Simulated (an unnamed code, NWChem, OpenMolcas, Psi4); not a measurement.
# SiH2O2F2 at 17 levels of theory: results, times and hardware

SiH2O2F2 (SMILES O[Si](O)(F)F) has 7 atoms, and is taken here as neutral and with spin multiplicity 3, which need not be its ground state. A run at the CCSD(T)/def2-SVP level (84 basis functions) finished in 71 s in the unnamed code, on 1 thread of an Intel Xeon 6975P-C (Granite Rapids). Every run below took under five minutes.

Neighbour distances: Si–F 1.58 Å, Si–O 1.61 Å, O–H 0.96 Å. Single points, computed with the unnamed code. Settings: def2-SVP (84 functions); unrestricted. Each one ran with 1 thread of an Intel Xeon 6975P-C (Granite Rapids).

| Method | Energy (hartree) | Correlation energy (hartree) | Wall time | Notes |
| --- | --- | --- | --- | --- |
| SVWN5 | −636.90923 | – | 5.7 s |  |
| revPBE | −640.19841 | – | 14 s |  |
| r²SCAN | −640.19338 | – | 67 s |  |
| HF | −638.25872 | – | 10 s |  |
| B3LYP | −640.38358 | – | 27 s |  |
| PBE0 | −639.89553 | – | 13 s |  |
| ωB97M-V | −640.24957 | – | 59 s |  |
| B2PLYP | −639.96223 | – | 11 s | 9 frozen orbitals |
| MP2 | −639.04857 | −0.78985 | 6.6 s | 9 frozen orbitals |
| RPA@PBE | −639.42010 | −1.31997 | 22 s | 9 frozen orbitals |
| CCSD(T) | −639.08696 | −0.82825 | 71 s | 9 frozen orbitals |

No ratio to SVWN5 is drawn for the higher levels, because of different settings or searches for a lower state. MP2 gives 95 % of the correlation energy of CCSD(T).

The geometry is the same as above. Single points, computed with Psi4 1.11. Settings: def2-SVP (84 functions); unrestricted.

| Method | Energy (hartree) | Correlation energy (hartree) | Dipole (D) | Hardware | Notes |
| --- | --- | --- | --- | --- | --- |
| BLYP | −640.34625 | – | 0.33 | 1 thread, AMD EPYC 9R45 (Zen 5) |  |
| r²SCAN | −640.19336 | – | 0.39 | 1 thread, AMD EPYC 9R45 (Zen 5) |  |
| HF | −638.17281 | – | 0.99 | 1 thread, Intel Xeon Platinum 8375C (Ice Lake) | also forces |
| BHLYP | −640.19482 | – | 0.90 | 1 thread, AMD EPYC 9R45 (Zen 5) |  |
| B2PLYP | −639.96040 | – | – | 1 thread, Intel Xeon Platinum 8259CL (Cascade Lake) | 9 frozen orbitals; density fitting for correlation |
| MP2 | −639.03583 | −0.86302 | – | 1 thread, Intel Xeon Platinum 8375C (Ice Lake) | 9 frozen orbitals |
| MP3 | −639.03618 | −0.86337 | – | 1 thread, Intel Xeon Platinum 8259CL (Cascade Lake) | 9 frozen orbitals |
| CCSD | −639.05104 | −0.87823 | – | 1 thread, Intel Xeon Platinum 8375C (Ice Lake) | 9 frozen orbitals |

MP2 gives 98 % of the correlation energy of CCSD.

The geometry is the same as above. Single points, run with OpenMolcas 26.06. Settings: def2-SVP (84 functions). Each run used 1 thread of an Intel Xeon 6975P-C (Granite Rapids).

| Method | Energy (hartree) | Dipole (D) | Notes |
| --- | --- | --- | --- |
| TPSS | −640.42066 | 0.37 | unrestricted |
| HF | −638.25872 | 4.15 | unrestricted |
| B3LYP | −640.38336 | 0.65 | unrestricted |
| CCSD(T) | −639.08692 | – | 9 frozen orbitals; restricted open-shell |

The geometry is the same as above. Single points, run with NWChem 7.3.0. Settings: def2-SVP (84 functions); unrestricted. Each run used 1 thread of an Intel Xeon 6975P-C (Granite Rapids).

| Method | Energy (hartree) | Correlation energy (hartree) | Dipole (D) | Notes |
| --- | --- | --- | --- | --- |
| PBE | −639.89240 | – | 0.31 |  |
| HF | −638.25872 | – | 4.15 |  |
| PBE0 | −639.89029 | – | 0.68 |  |
| MP2 | −639.04857 | −0.78985 | – | 9 frozen orbitals |

The CCSD(T) (unnamed code) run was launched with `dft run input.yaml --threads 1 --pin off --max-ram 3480MiB --events-out events.jsonl --progress --plain --runs-dir runs`.

Times are wall-clock times, each measured once on a host shared with other jobs, which makes it rough. The times of the unnamed code are those of a development build of December 2026. Unless noted, its times include a search for a lower state from other starts. Results belong to these settings; their convergence is not shown here.
